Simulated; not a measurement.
# How long does r²SCAN take for ScPtSn?

The system is a crystal of composition ScPtSn. A run at the r²SCAN level (18 atoms, 5×5×5 k mesh) needed 4.4 min, on 1 thread of an Arm Neoverse V1. Every run below took under five minutes.

Cell: 18 atoms, space group P-62c, edges of 7.394, 7.394 and 7.437 Å, angles of 90°, 90° and 120°, 19.56 Å³ per atom. Single points with forces, stress, populations and field gradients, run with an electronic-structure code. Settings: a 5×5×5 k mesh; no spin polarisation. Each one ran with 1 thread of an Arm Neoverse V1.

| Method | Basis | Gap (eV) | Pressure (GPa) | Largest force (eV/Å) | Wall time |
| --- | --- | --- | --- | --- | --- |
| PBE | PAW, 420 eV | none | 1.9 | 0.038 | 2.3 min |
| r²SCAN | PAW, 500 eV | none | −0.5 | 0.024 | 4.4 min |

No cost ratio is given, since the runs differ in settings.

Starting cell: 18 atoms, space group P-62c, edges of 7.384, 7.384 and 7.295 Å, angles of 90°, 90° and 120°, 19.13 Å³ per atom. Relaxation of cell and atoms, computed with an electronic-structure code. Settings: plane waves to 500 eV with PAW (an earlier set); a 5×5×5 k mesh; no spin polarisation. r²SCAN took 2.9 min on 6 threads of an Intel Xeon Platinum 8488C (Sapphire Rapids). Result: relaxed volume 19.49 Å³/atom, no gap.

The r²SCAN (single point) run was launched with `dft run input.yaml --threads 1 --pin off --max-ram 3072MiB --backend cpu --events-out ev --progress --plain --runs-dir out`.

Each time is the wall time of a single run on a shared host, where other jobs can slow it. The program was a development build of December 2026, and later builds may differ in speed. The results hold for the settings shown, and need not be converged.
